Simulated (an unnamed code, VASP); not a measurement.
# The cost of calculations on CaCu2Cl4

The system is a crystal of composition CaCu2Cl4. A relaxation of cell and atoms at the r²SCAN+rVV10 level (7 atoms, 6×6×6 k mesh) needed 3.2 min in the unnamed code, on 4 threads of an Intel Xeon at 2.5 GHz (Skylake/Cascade Lake).

Starting cell: 7 atoms, space group I-4, edges of 5.751 Å, angles of 113.2°, 113.2° and 102.2°, 20.68 Å³ per atom. Relaxation of cell and atoms, run with the unnamed code. Settings: plane waves to 500 eV with PAW; a 6×6×6 k mesh; no spin polarisation. r²SCAN+rVV10 took 3.2 min on 4 threads of an Intel Xeon at 2.5 GHz (Skylake/Cascade Lake). Result: relaxed volume 20.77 Å³/atom, gap 2.34 eV.

The cell is the same as at the start above. Single point with forces, stress and fields on a grid, computed with VASP 6.6.1. Settings: plane waves to 600 eV with PAW (Ca_sv, Cl, Cu); a 6×6×6 k mesh; no spin polarisation; PBEsol with 1 MPI rank on an Intel Xeon. Result: gap 1.91 eV, pressure 0.2 GPa, largest force 0.015 eV/Å.

The r²SCAN+rVV10 run was launched with `dft run input.yaml --threads 4 --pin off --max-ram 4608MiB --backend cpu --events-out ev --progress --plain --runs-dir out`.

Each time is the wall time of a single run on a host shared with other jobs, which makes it rough. The times of the unnamed code are those of a development build of December 2026. Gaps are read on the k mesh, which can miss the band edges. The results hold for the settings shown, and need not be converged.
